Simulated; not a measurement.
How long does CCSD(T) take for AlH2ClF2?

AlH2ClF2 has 6 atoms, and is taken here as neutral and with spin multiplicity 1. A run at the CCSD(T)/def2-TZVPP level (174 basis functions) finished in 37 s, on 2 threads of an Intel Xeon Platinum 8488C (Sapphire Rapids). Every run below took under a minute.

Neighbour distances: Al–Cl 2.56 Å, Al–F 1.65 to 1.66 Å, Cl–H 1.29 Å, Al–H 1.56 Å. Single points, computed with an electronic-structure code. Hardware for each run: 2 threads of an Intel Xeon Platinum 8488C (Sapphire Rapids).

Method     Basis                       Energy (hartree)  Correlation energy (hartree)  HOMO–LUMO gap (eV)  Wall time  Notes
LDA        def2-TZVPP (174 functions)  −899.96707        –                             –                   1.0 s
PBE-D4     def2-TZVPP (174 functions)  −903.27689        –                             –                   2.0 s
B97M-V     def2-TZVPP (174 functions)  −903.54634        –                             –                   7.0 s
r²SCAN-D4  def2-TZVPP (174 functions)  −903.65757        –                             –                   3.9 s
HF         STO-3G (30 functions)       −890.88238        –                             –                   0.15 s
B3LYP-D4   def2-TZVPP (174 functions)  −903.84282        –                             –                   2.2 s
PBE0-D4    def2-TZVPP (174 functions)  −903.33675        –                             8.68                3.7 s
ωB97M-V    def2-TZVPP (174 functions)  −903.70581        –                             –                   7.5 s
B2PLYP     def2-TZVPP (174 functions)  −903.44837        –                             –                   4.7 s      12 frozen orbitals
MP2        def2-QZVPP (314 functions)  −902.63584        −0.86755                      –                   13 s       12 frozen orbitals
RPA@PBE    def2-TZVPP (174 functions)  −902.92301        −1.23735                      –                   4.5 s      12 frozen orbitals
CCSD(T)    def2-TZVPP (174 functions)  −902.57907        −0.84156                      –                   37 s       12 frozen orbitals

On like hardware and at like settings, B2PLYP/def2-TZVPP took about 2.3 times as long as PBE-D4/def2-TZVPP, RPA@PBE/def2-TZVPP about 2.2 times and CCSD(T)/def2-TZVPP about 18 times. No ratio to PBE-D4/def2-TZVPP is drawn for MP2/def2-QZVPP, since the runs differ in settings.

The CCSD(T)/def2-TZVPP run was launched with:
    dft run in.yaml --threads 2 --pin off --events-out ev --progress --plain --max-ram 4352MiB

Times are wall-clock times, each measured once on a shared host, where other jobs can slow it. The times of the program are those of a development build of December 2026. Unless noted, its times include a search for a lower state from other starts. Results belong to these settings; their convergence is not shown here.
